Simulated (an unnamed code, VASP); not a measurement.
# Timings for Si64Se: r²SCAN

The system is a supercell of composition Si64Se. A relaxation of the atoms and part of the cell at the r²SCAN level (65 atoms, 2×2×2 shifted k mesh) finished in 13 min in the unnamed code, on 8 threads of an Intel Xeon Platinum 8488C (Sapphire Rapids).

Starting cell: 65 atoms, edges of 10.888 Å, angles of 90°, 19.86 Å³ per atom. Relaxation of the atoms and part of the cell, computed with the unnamed code. Settings: plane waves to 500 eV with PAW; a 2×2×2 shifted k mesh; no spin polarisation. r²SCAN took 13 min on 8 threads of an Intel Xeon Platinum 8488C (Sapphire Rapids). Result: relaxed volume 20.21 Å³/atom, gap 1.08 eV.

Another structure of this composition: 65 atoms, edges of 10.861 Å, angles of 90°, 19.71 Å³ per atom. Single point with forces and stress, run with VASP 6.6.1. Settings: plane waves to 520 eV with PAW (Se, Si); a 2×2×2 shifted k mesh; no spin polarisation; LDA. Result: gap 0.79 eV, pressure 0.1 GPa, largest force 0.027 eV/Å.

The r²SCAN run was launched with `dft run input.yaml --threads 8 --pin off --max-ram 24576MiB --backend cpu --events-out ev --progress --plain --runs-dir out`.

Times are wall-clock times, each measured once on a host shared with other jobs, which makes it rough. The unnamed code was a development build of December 2026, and later builds may differ in speed. Gaps lie between the cell's highest filled and lowest empty level on the k mesh. Results belong to these settings; their convergence is not shown here.
